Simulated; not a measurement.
# Si3Se6 at 3 levels of theory: results, times and hardware

Si3Se6 has 9 atoms, and is taken here with a charge of −1 and with spin multiplicity 2. A run at the PBE0-D4/def2-SVP level (246 basis functions) needed 35 s, on 4 threads of an Arm Neoverse V2, building on an earlier run.

Neighbour distances: Se–Se 2.37 Å, Si–Se 2.13 to 2.55 Å. Single points, computed with an electronic-structure code. Settings: def2-SVP (246 functions); unrestricted; no search from other starts; started from an earlier run. Hardware for each run: 4 threads of an Arm Neoverse V2.
- PBE-D4 (also forces): 16 s; energy −15273.58862 hartree
- r²SCAN-D4: 36 s; energy −15276.04951 hartree
- PBE0-D4: 35 s; energy −15274.10754 hartree

No ratio to PBE-D4 is drawn for r²SCAN-D4 or PBE0-D4, since the runs differ in settings.

The PBE0-D4 run was launched with `dft run in.yaml --threads 4 --pin off --events-out ev --progress --plain --max-ram 6963MiB`.

Times are wall-clock times, each measured once on a shared host, where other jobs can slow it. The program was a development build of December 2026, and later builds may differ in speed. Results belong to these settings; their convergence is not shown here.
